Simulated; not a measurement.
# What PBE and CCSD(T) cost for Rb3

Rb3 has 3 atoms, and is taken here with a charge of −1 and with spin multiplicity 1. A run at the CCSD(T)/def2-TZVPPD level (120 basis functions) finished in 4.0 s, on 4 threads of an Intel Xeon 6975P-C (Granite Rapids), building on an earlier run.

Neighbour distances: Rb–Rb 4.69 Å. Single points, computed with an electronic-structure code. Settings: core potential; started from an earlier run. Hardware for each run: 4 threads of an Intel Xeon 6975P-C (Granite Rapids).

| Method | Basis | Energy (hartree) | Correlation energy (hartree) | HOMO–LUMO gap (eV) | Wall time | Notes |
| --- | --- | --- | --- | --- | --- | --- |
| PBE | def2-TZVPD (99 functions) | −72.30977 | – | 0.56 | 0.70 s | no search from other starts |
| revPBE | def2-TZVPD (99 functions) | −72.38793 | – | 0.56 | 0.75 s | no search from other starts |
| r²SCAN | def2-TZVPD (99 functions) | −72.33886 | – | 0.64 | 1.2 s | no search from other starts; also forces |
| HF | def2-TZVPD (99 functions) | −71.41538 | – | 2.79 | 0.20 s | no search from other starts |
| B3LYP | def2-TZVPD (99 functions) | −72.35262 | – | 1.01 | 0.80 s | no search from other starts |
| PBE0 | def2-TZVPD (99 functions) | −72.30314 | – | 1.14 | 1.0 s |  |
| r²SCAN0 | def2-TZVPD (99 functions) | −72.29797 | – | 1.17 | 1.2 s | no search from other starts |
| B2PLYP | def2-TZVPD (99 functions) | −72.05455 | – | – | 1.1 s | no frozen orbitals; no search from other starts |
| MP2 | def2-TZVPD (99 functions) | −71.66141 | −0.24602 | – | 0.30 s | no frozen orbitals; no search from other starts |
| RPA@PBE | def2-TZVPD (99 functions) | −71.82854 | −0.42523 | – | 1.1 s | no frozen orbitals; no search from other starts |
| CCSD(T) | def2-TZVPPD (120 functions) | −71.78836 | −0.37296 | – | 4.0 s | no frozen orbitals; no search from other starts |

No ratio to PBE/def2-TZVPD is drawn for the higher levels, because of different settings or a start from an earlier run. The highest filled level lies above zero in at least one run, where the extra charge is then held only by the finite basis.

The CCSD(T)/def2-TZVPPD run was launched with `dft run in.yaml --threads 4 --pin off --events-out ev --progress --plain --max-ram 3916MiB`.

Each time is the wall time of a single run on a shared host, where other jobs can slow it. The times of the program are those of a development build of December 2026. Unless noted, its times include a search for a lower state from other starts. The results hold for the settings shown, and need not be converged.
